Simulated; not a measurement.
# Timings for Si3H3O: HF and r²SCAN

Si3H3O (SMILES O1[SiH][SiH]=[SiH]1) has 7 atoms, and is taken here as neutral and with spin multiplicity 2. A run at the r²SCAN-D4/def2-SVP level (83 basis functions) took 3.6 s, on 2 threads of an AMD EPYC 7R43 (Zen 3).

Neighbour distances: Si–Si 2.32 to 2.33 Å, Si–O 1.66 Å, Si–H 1.47 to 1.52 Å. Single points, run with an electronic-structure code. Settings: unrestricted. Hardware for each run: 2 threads of an AMD EPYC 7R43 (Zen 3).
- r²SCAN-D4 (def2-SVP, 83 functions; no search from other starts): 3.6 s; energy −944.99011 hartree
- HF (STO-3G, 35 functions): 0.75 s; energy −932.27196 hartree

No cost ratio is given, since the runs differ in settings. ⟨S²⟩ of the unrestricted determinant reaches 1.10, against 0.75 for a pure spin state.

The r²SCAN-D4/def2-SVP run was launched with `dft run input.yaml --threads 2 --pin off --max-ram 4350MiB --events-out events.jsonl --progress --plain --runs-dir runs`.

Times are wall-clock times, each measured once on a host shared with other jobs, which makes it rough. The program was a development build of December 2026, and later builds may differ in speed. Unless noted, its times include a search for a lower state from other starts. Results belong to these settings; their convergence is not shown here.
